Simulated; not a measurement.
# How long does CCSD(T) take for GaPNH2F2?

GaPNH2F2 (SMILES N[P][Ga]([F])[F]) has 7 atoms, and is taken here as neutral and with spin multiplicity 2. A run at the CCSD(T)/def2-SVP level (102 basis functions) finished in 14 s, on 2 threads of an AMD EPYC 9R45 (Zen 5).

Neighbour distances: Ga–P 2.29 Å, Ga–F 1.75 to 1.78 Å, P–N 1.71 Å, N–H 1.02 Å. Single points, computed with an electronic-structure code. Settings: unrestricted. Each run used 2 threads of an AMD EPYC 9R45 (Zen 5).

| Method | Basis | Energy (hartree) | Correlation energy (hartree) | Dipole (D) | Wall time | Notes |
| --- | --- | --- | --- | --- | --- | --- |
| PBE0 | def2-TZVPD (232 functions) | −2521.43312 | – | 3.76 | 5.1 s | also forces |
| MP2 | def2-TZVPP (211 functions) | −2519.76342 | −1.06043 | – | 3.3 s | 17 frozen orbitals |
| CCSD(T) | def2-SVP (102 functions) | −2518.89298 | −0.88458 | – | 14 s | 17 frozen orbitals |

No ratio to PBE0/def2-TZVPD is drawn for MP2/def2-TZVPP or CCSD(T)/def2-SVP, since the runs differ in settings.

Another geometry was used too. Neighbour distances: Ga–P 2.38 Å, Ga–F 1.78 to 1.82 Å, P–N 1.67 Å, N–H 1.01 Å. Single point, run with an electronic-structure code. Settings: def2-SVP (102 functions); unrestricted; no search from other starts. r²SCAN-D4 took 1.3 s on 2 threads of an AMD EPYC 9R45 (Zen 5). Result: energy −2521.23188 hartree.

The CCSD(T)/def2-SVP run was launched with `dft run input.yaml --threads 2 --pin off --max-ram 4350MiB --events-out events.jsonl --progress --plain --runs-dir runs`.

Each time is the wall time of a single run on a shared host, where other jobs can slow it. The times of the program are those of a development build of December 2026. Unless noted, its times include a search for a lower state from other starts. The results hold for the settings shown, and need not be converged.
